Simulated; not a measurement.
# Timings for C5H8B2: r²SCAN, CCSD(T) and more

C5H8B2 (SMILES BC1=CCC(B)=C1) has 15 atoms, and is taken here as neutral and with spin multiplicity 1. A run at the CCSD(T)/def2-SVP level (138 basis functions) took 29 s, on 2 threads of an Intel Xeon Platinum 8259CL (Cascade Lake). Every run below took under a minute.

Neighbour distances: C–C 1.38 to 1.51 Å, B–C 1.53 to 1.54 Å, C–H 1.09 to 1.11 Å, B–H 1.21 Å. Single points, computed with an electronic-structure code. Each run used 2 threads of an Intel Xeon Platinum 8259CL (Cascade Lake).

| Method | Basis | Energy (hartree) | Correlation energy (hartree) | Wall time | Notes |
| --- | --- | --- | --- | --- | --- |
| MP2 | def2-TZVPP (329 functions) | −244.38576 | −0.98966 | 15 s | 7 frozen orbitals |
| CCSD(T) | def2-SVP (138 functions) | −244.05061 | −0.91702 | 29 s | 7 frozen orbitals |

No cost ratio is given, since the runs differ in settings.

Another geometry was used too. Neighbour distances: C–C 1.36 to 1.51 Å, B–C 1.52 to 1.54 Å, C–H 1.08 to 1.09 Å, B–H 1.17 Å. Single point, computed with an electronic-structure code. Settings: def2-SVP (138 functions); no search from other starts. r²SCAN-D4 took 2.7 s on 2 threads of an Intel Xeon Platinum 8259CL (Cascade Lake). Result: energy −244.63790 hartree, HOMO–LUMO gap 3.36 eV.

The CCSD(T)/def2-SVP run was launched with `dft run input.yaml --threads 2 --pin off --max-ram 5220MiB --events-out events.jsonl --progress --plain --runs-dir runs`.

Each time is the wall time of a single run on a host shared with other jobs, which makes it rough. The times of the program are those of a development build of December 2026. Unless noted, its times include a search for a lower state from other starts. The results hold for the settings shown, and need not be converged.
